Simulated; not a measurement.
# Timings for CH7BO2Si: HF and r²SCAN

CH7BO2Si (SMILES B1C=[SiH]1.O.O) has 12 atoms, and is taken here as neutral and with spin multiplicity 1. A run at the r²SCAN-D4/def2-SVP level (109 basis functions) finished in 2.0 s, on 2 threads of an Arm Neoverse V1. Every run below took under ten seconds.

Neighbour distances include: Si–C 1.83 Å, B–Si 1.91 Å, B–C 1.46 Å, Si–H 1.46 Å. No bond of normal length joins CH3BSi, H2O and H2O, which come within 1.69 Å. Single points, run with an electronic-structure code. Hardware for each run: 2 threads of an Arm Neoverse V1.
- r²SCAN-D4 (def2-SVP, 109 functions; no search from other starts): 2.0 s; energy −506.62878 hartree
- HF (STO-3G, 36 functions): 0.16 s; energy −498.93689 hartree

No cost ratio is given, since the runs differ in settings.

The r²SCAN-D4/def2-SVP run was launched with `dft run input.yaml --threads 2 --pin off --max-ram 4350MiB --events-out events.jsonl --progress --plain --runs-dir runs`.

Each time is the wall time of a single run on a shared host, where other jobs can slow it. The times of the program are those of a development build of December 2026. Unless noted, its times include a search for a lower state from other starts. Results belong to these settings; their convergence is not shown here.
